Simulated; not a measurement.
How long does PBE0 take for CH5AsO?

CH5AsO has 8 atoms, and is taken here as neutral and with spin multiplicity 3, which need not be its ground state. A run at the PBE0-D4/def2-TZVP level (140 basis functions) needed 3.0 s, on 4 threads of an Arm Neoverse V1.

Neighbour distances: As–O 1.81 Å, C–O 1.42 Å, As–H 1.53 to 1.54 Å, C–H 1.09 to 1.10 Å. Single points, run with an electronic-structure code. Settings: def2-TZVP (140 functions); unrestricted; no search from other starts. Each run used 4 threads of an Arm Neoverse V1.

Method     Energy (hartree)  Wall time  Notes
PBE-D4     −2351.61584       1.7 s      started from an earlier run
r²SCAN-D4  −2352.01114       4.2 s      started from an earlier run
PBE0-D4    −2351.67894       3.0 s

No ratio to PBE-D4 is drawn for r²SCAN-D4 or PBE0-D4, because of different settings or a start from an earlier run.

The PBE0-D4 run was launched with:
    dft run in.yaml --threads 4 --pin off --events-out ev --progress --plain --max-ram 3916MiB

Each time is the wall time of a single run on a host shared with other jobs, which makes it rough. The program was a development build of December 2026, and later builds may differ in speed. Results belong to these settings; their convergence is not shown here.
